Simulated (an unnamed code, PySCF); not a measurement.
# What PBE0 cost for AlNH3O

AlNH3O (SMILES [NH2][Al][OH]) has 6 atoms, and is taken here as neutral and with spin multiplicity 4, which need not be its ground state. A run at the PBE0/def2-TZVPD level (147 basis functions) needed 6.6 s in the unnamed code, on 1 thread of an Intel Xeon 6975P-C (Granite Rapids).

Neighbour distances: Al–O 1.72 Å, Al–N 1.78 Å, O–H 0.96 Å, N–H 1.01 to 1.02 Å. Single point, computed with the unnamed code. Settings: def2-TZVPD (147 functions); unrestricted. PBE0 took 6.6 s on 1 thread of an Intel Xeon 6975P-C (Granite Rapids). Result: energy −373.87680 hartree.

Another geometry was used too. Neighbour distances: Al–O 1.71 Å, Al–N 1.77 Å, O–H 0.96 Å, N–H 1.01 Å. Single point, computed with PySCF 2.14.0. Settings: aug-cc-pVDZ (100 functions); unrestricted; density fitting; B3LYP. Result: energy −374.09870 hartree, dipole 4.27 D.

The PBE0/def2-TZVPD run was launched with `dft run input.yaml --threads 1 --pin off --max-ram 2610MiB --events-out events.jsonl --progress --plain --runs-dir runs`.

Each time is the wall time of a single run on a shared host, where other jobs can slow it. The times of the unnamed code are those of a development build of December 2026. Unless noted, its times include a search for a lower state from other starts. Results belong to these settings; their convergence is not shown here.
